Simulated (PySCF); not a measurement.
The cost of calculations on C3H5O3

C3H5O3 (SMILES COCC(=O)[O-]) has 11 atoms, and is taken here with a charge of −1 and with spin multiplicity 1. A TDDFT calculation at the PBE0/def2-SVPD level (169 basis functions) finished in 18 s in PySCF, on 1 thread of an Arm Neoverse V1.

Neighbour distances: C–O 1.24 to 1.42 Å, C–C 1.59 Å, C–H 1.09 to 1.10 Å. TDDFT calculation with polarisability and fields on a grid, computed with PySCF 2.14.0 (with in-house routines). Settings: def2-SVPD (169 functions); density fitting. PBE0 (6 singlets and 2 triplets) took 18 s on 1 thread of an Arm Neoverse V1. Result: lowest singlet excitation 4.86 eV, HOMO–LUMO gap 5.80 eV.

Another geometry was used too. Neighbour distances: C–O 1.24 to 1.41 Å, C–C 1.56 Å, C–H 1.10 to 1.12 Å. TDDFT calculation with polarisability, run with PySCF 2.14.0 (with in-house routines). Settings: def2-SVPD (169 functions); density fitting; continuum solvent, acetonitrile. B3LYP (6 singlets) took 6.8 s on 1 thread of an AMD EPYC 9R45 (Zen 5). Result: lowest singlet excitation 5.81 eV, HOMO–LUMO gap 6.73 eV.

Times are wall-clock times, each measured once on a host shared with other jobs, which makes it rough. Results belong to these settings; their convergence is not shown here.
